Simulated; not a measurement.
# InH3O: results and run times by method

InH3O has 5 atoms, and is taken here as neutral and with spin multiplicity 1. A run at the r²SCAN-D4/def2-SVP level (55 basis functions) needed 1.9 s, on 1 thread of an Intel Xeon at 2.5 GHz (Skylake/Cascade Lake). Every run below took under ten seconds.

Neighbour distances: In–O 2.51 Å, O–H 0.96 to 0.98 Å. No bond of normal length joins InH2O and H, which come within 1.81 Å. Single points, computed with an electronic-structure code. Each one ran with 1 thread of an Intel Xeon at 2.5 GHz (Skylake/Cascade Lake).

| Method | Basis | Energy (hartree) | Wall time | Notes |
| --- | --- | --- | --- | --- |
| r²SCAN-D4 | def2-SVP (55 functions) | −267.10238 | 1.9 s | no search from other starts; core potential |
| HF | STO-3G (35 functions) | −5758.30756 | 0.92 s |  |

No cost ratio is given, since the runs differ in settings.

The r²SCAN-D4/def2-SVP run was launched with `dft run input.yaml --threads 1 --pin off --max-ram 2610MiB --events-out events.jsonl --progress --plain --runs-dir runs`.

Times are wall-clock times, each measured once on a shared host, where other jobs can slow it. The program was a development build of December 2026, and later builds may differ in speed. Unless noted, its times include a search for a lower state from other starts. The results hold for the settings shown, and need not be converged.
